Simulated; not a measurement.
# Si6: results and run times by method

Si6 has 6 atoms, and is taken here as neutral and with spin multiplicity 1. A run at the B3LYP-D4/def2-TZVP level (222 basis functions) finished in 3.5 s, on 4 threads of an Arm Neoverse V2, building on an earlier run. Every run below took under ten seconds.

Neighbour distances: Si–Si 2.31 to 2.43 Å. Single points, computed with an electronic-structure code. Settings: def2-TZVP (222 functions); no search from other starts. Each run used 4 threads of an Arm Neoverse V2.

| Method | Energy (hartree) | HOMO–LUMO gap (eV) | Wall time | Notes |
| --- | --- | --- | --- | --- |
| PBE-D4 | −1736.07908 | 0.98 | 1.9 s | started from an earlier run |
| B3LYP-D4 | −1737.02211 | 2.15 | 3.5 s | started from an earlier run |
| PBE0-D4 | −1736.20408 | 2.39 | 3.2 s |  |

No ratio to PBE-D4 is drawn for B3LYP-D4 or PBE0-D4, because of different settings or a start from an earlier run.

The B3LYP-D4 run was launched with `dft run in.yaml --threads 4 --pin off --events-out ev --progress --plain --max-ram 4787MiB`.

Each time is the wall time of a single run on a shared host, where other jobs can slow it. The times of the program are those of a development build of December 2026. The results hold for the settings shown, and need not be converged.
